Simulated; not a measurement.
# Timings for C6H9BO: r²SCAN, CCSD(T) and more

C6H9BO (SMILES C=CB1CC=CCO1) has 17 atoms, and is taken here as neutral and with spin multiplicity 1. A run at the CCSD(T)/def2-SVP level (157 basis functions) finished in 44 s, on 4 threads of an Arm Neoverse V1. Every run below took under a minute.

Neighbour distances include: C–O 1.42 Å, B–O 1.37 Å, C–C 1.35 to 1.50 Å, B–C 1.57 to 1.59 Å. Single points, run with an electronic-structure code. Each one ran with 4 threads of an Arm Neoverse V1.
- MP2 (def2-TZVPP, 374 functions; 8 frozen orbitals): 12 s; energy −333.43594 hartree, correlation energy −1.29666 hartree
- CCSD(T) (def2-SVP, 157 functions; 8 frozen orbitals): 44 s; energy −332.94239 hartree, correlation energy −1.17147 hartree

No ratio is drawn from the two times, since the runs differ in settings.

Another geometry was used too. Neighbour distances include: C–O 1.41 Å, B–O 1.33 Å, C–C 1.32 to 1.50 Å, B–C 1.57 to 1.60 Å. Single point, computed with an electronic-structure code. Settings: def2-SVP (157 functions); no search from other starts. r²SCAN-D4 took 2.1 s on 4 threads of an Arm Neoverse V1. Result: energy −333.69793 hartree.

The CCSD(T)/def2-SVP run was launched with `dft run input.yaml --threads 4 --pin off --max-ram 7830MiB --events-out events.jsonl --progress --plain --runs-dir runs`.

Times are wall-clock times, each measured once on a shared host, where other jobs can slow it. The program was a development build of December 2026, and later builds may differ in speed. Unless noted, its times include a search for a lower state from other starts. Results belong to these settings; their convergence is not shown here.
